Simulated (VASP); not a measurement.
# HoOBr at 2 levels of theory: results, times and hardware

The system is a crystal of composition HoOBr. A run at the r²SCAN+U level (6 atoms, 5×5×2 k mesh) took 87 min in VASP, with 1 MPI rank on an Intel Xeon.

Cell: 6 atoms, space group Pmmn, edges of 3.836, 4.164 and 9.175 Å, angles of 90°, 24.43 Å³ per atom. Single points with forces, stress and populations, computed with VASP 6.6.1. Settings: a 5×5×2 k mesh; spin-polarised.

| Method | Basis | Gap (eV) | Pressure (GPa) | Largest force (eV/Å) | Wall time | Hardware | Notes |
| --- | --- | --- | --- | --- | --- | --- | --- |
| PBE+U | PAW (Br, Ho, O), 600 eV | 1.23 | 0.8 | 0.255 | 31 min | 1 MPI rank, Intel Xeon 6975P-C (Granite Rapids) | U = 1 eV on Ho |
| r²SCAN+U | PAW (Br, Ho, O), 800 eV | 2.73 | −0.8 | 0.186 | 87 min | 1 MPI rank, Intel Xeon | U = 1 eV on Ho; also fields on a grid |

No cost ratio is given, since the runs differ in hardware and settings. The time of r²SCAN+U includes a first step with PBE, which took 64 min.

Each step of the r²SCAN+U run was launched with `mpirun -np 1 vasp_std > vasp.out`.

Times are wall-clock times, each measured once on a shared host, where other jobs can slow it. Gaps are read on the k mesh, which can miss the band edges. Some runs may not have reached the lowest state. The results hold for the settings shown, and need not be converged.
